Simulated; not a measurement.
# What PBE and CCSD(T) cost for C2H13NOSi2

C2H13NOSi2 has 19 atoms, and is taken here as neutral and with spin multiplicity 1. A run at the CCSD(T)/def2-TZVPP level (390 basis functions) finished in 2.0 min, on one NVIDIA H100 GPU and 4 threads of an AMD EPYC 7R13 (Zen 3). Every run below took under five minutes.

Neighbour distances include: Si–O 1.64 to 1.67 Å, C–N 1.45 Å, Si–H 1.49 to 1.51 Å, N–H 1.01 Å. No bond of normal length joins Si2H6O and C2H7N, which come within 2.33 Å. The geometry need not be a minimum. Single points, run with an electronic-structure code.

| Method | Basis | Energy (hartree) | Correlation energy (hartree) | HOMO–LUMO gap (eV) | Wall time | Hardware | Notes |
| --- | --- | --- | --- | --- | --- | --- | --- |
| LDA | def2-TZVPP (390 functions) | −789.02384 | – | – | 2.6 s | 1 × NVIDIA H100 + 4 threads, AMD EPYC 7R13 (Zen 3) |  |
| PBE-D4 | def2-TZVPP (390 functions) | −792.58809 | – | – | 2.9 s | 1 × NVIDIA H100 + 4 threads, AMD EPYC 7R13 (Zen 3) |  |
| B97M-V | def2-TZVPP (390 functions) | −792.98207 | – | – | 3.8 s | 1 × NVIDIA H100 + 4 threads, AMD EPYC 7R13 (Zen 3) |  |
| r²SCAN-D4 | def2-TZVPP (390 functions) | −792.98700 | – | – | 2.4 s | 1 × NVIDIA H100 + 4 threads, AMD EPYC 7R13 (Zen 3) |  |
| HF | STO-3G (51 functions) | −781.16510 | – | – | 0.31 s | 4 threads, AMD EPYC 7R13 (Zen 3) |  |
| B3LYP-D4 | def2-TZVPP (390 functions) | −793.24148 | – | – | 2.3 s | 1 × NVIDIA H100 + 4 threads, AMD EPYC 7R13 (Zen 3) |  |
| PBE0-D4 | def2-TZVPP (390 functions) | −792.67313 | – | 7.44 | 2.6 s | 1 × NVIDIA H100 + 4 threads, AMD EPYC 7R13 (Zen 3) |  |
| ωB97M-V | def2-TZVPP (390 functions) | −793.00482 | – | – | 3.8 s | 1 × NVIDIA H100 + 4 threads, AMD EPYC 7R13 (Zen 3) |  |
| B2PLYP | def2-TZVPP (390 functions) | −792.74135 | – | – | 3.1 s | 1 × NVIDIA H100 + 4 threads, AMD EPYC 7R13 (Zen 3) | 14 frozen orbitals |
| MP2 | def2-QZVPP (758 functions) | −791.84599 | −1.16279 | – | 5.5 s | 1 × NVIDIA H100 + 4 threads, AMD EPYC 7R13 (Zen 3) | 14 frozen orbitals |
| RPA@PBE | def2-TZVPP (390 functions) | −792.44367 | −1.87116 | – | 4.0 s | 1 × NVIDIA H100 + 4 threads, AMD EPYC 7R13 (Zen 3) | 14 frozen orbitals |
| CCSD(T) | def2-TZVPP (390 functions) | −791.85675 | −1.20285 | – | 2.0 min | 1 × NVIDIA H100 + 4 threads, AMD EPYC 7R13 (Zen 3) | 14 frozen orbitals |

No ratio to PBE-D4/def2-TZVPP is drawn for the higher levels, because of different settings or a GPU on a shared host.

The CCSD(T)/def2-TZVPP run was launched with `dft run in.yaml --threads 4 --pin off --events-out ev --progress --plain --max-ram 41984MiB --backend cuda --devices 0, --max-vram 37GiB`.

Times are wall-clock times, each measured once on a host shared with other jobs, which makes it rough. Other jobs may have used the GPU too. The program was a development build of December 2026, and later builds may differ in speed. Unless noted, its times include a search for a lower state from other starts. The results hold for the settings shown, and need not be converged.
